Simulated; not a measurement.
How long does CCSD(T) take for CHInN?

CHInN (SMILES [CH]=[N][In]) has 4 atoms, and is taken here as neutral and with spin multiplicity 2. A run at the CCSD(T)/def2-TZVP level (118 basis functions) took 80 s, on 1 thread of an Arm Neoverse V1. Every run below took under five minutes.

Neighbour distances: In–N 2.23 Å, C–N 1.20 Å, C–H 1.11 Å. Single points, run with an electronic-structure code. Settings: unrestricted; core potential. Hardware for each run: 1 thread of an Arm Neoverse V1.

Method   Basis                       Energy (hartree)  Correlation energy (hartree)  Dipole (D)  Wall time  Notes
PBE0     def2-TZVPD (139 functions)  −283.46732        –                             1.05        9.6 s      also forces
CCSD(T)  def2-TZVP (118 functions)   −282.73281        −0.63320                      –           80 s       6 frozen orbitals

No ratio is drawn from the two times, since the runs differ in settings.

Another geometry was used too. Neighbour distances: In–N 2.23 Å, C–N 1.22 Å, C–H 1.12 Å. Single point, computed with an electronic-structure code. Settings: def2-SVP (59 functions); unrestricted; no search from other starts; core potential. r²SCAN-D4 took 3.3 s on 1 thread of an Arm Neoverse V1. Result: energy −283.47357 hartree.

The CCSD(T)/def2-TZVP run was launched with:
    dft run input.yaml --threads 1 --pin off --max-ram 2610MiB --events-out events.jsonl --progress --plain --runs-dir runs

Times are wall-clock times, each measured once on a shared host, where other jobs can slow it. The program was a development build of December 2026, and later builds may differ in speed. Unless noted, its times include a search for a lower state from other starts. Results belong to these settings; their convergence is not shown here.
